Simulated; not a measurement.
# The cost of calculations on Sr4CaCl10

The system is a crystal of composition Sr4CaCl10. A run at the r²SCAN level (15 atoms, 6×6×6 k mesh) took 2.0 min, on 4 threads of an Arm Neoverse N1.

Cell: 15 atoms, space group Immm, edges of 4.916, 6.947 and 12.967 Å, angles of 105.5°, 100.9° and 90°, 27.89 Å³ per atom. Single points with forces, stress, Bader charges and fields on a grid, computed with an electronic-structure code. Settings: plane waves to 500 eV with PAW; a 6×6×6 k mesh; no spin polarisation. Each one ran with 4 threads of an Arm Neoverse N1.
- LDA: 1.7 min; gap 4.80 eV, pressure −3.2 GPa, largest force 0.009 eV/Å
- r²SCAN: 2.0 min; gap 5.82 eV, pressure −0.1 GPa, largest force 0.005 eV/Å

No ratio is drawn from the two times, since the runs differ in settings. From LDA to r²SCAN the gap goes from 4.80 to 5.82 eV.

The r²SCAN run was launched with `dft run input.yaml --threads 4 --pin off --max-ram 8192MiB --backend cpu --events-out ev --progress --plain --runs-dir out`.

Times are wall-clock times, each measured once on a host shared with other jobs, which makes it rough. The times of the program are those of a development build of December 2026. Gaps are read on the k mesh, which can miss the band edges. Results belong to these settings; their convergence is not shown here.
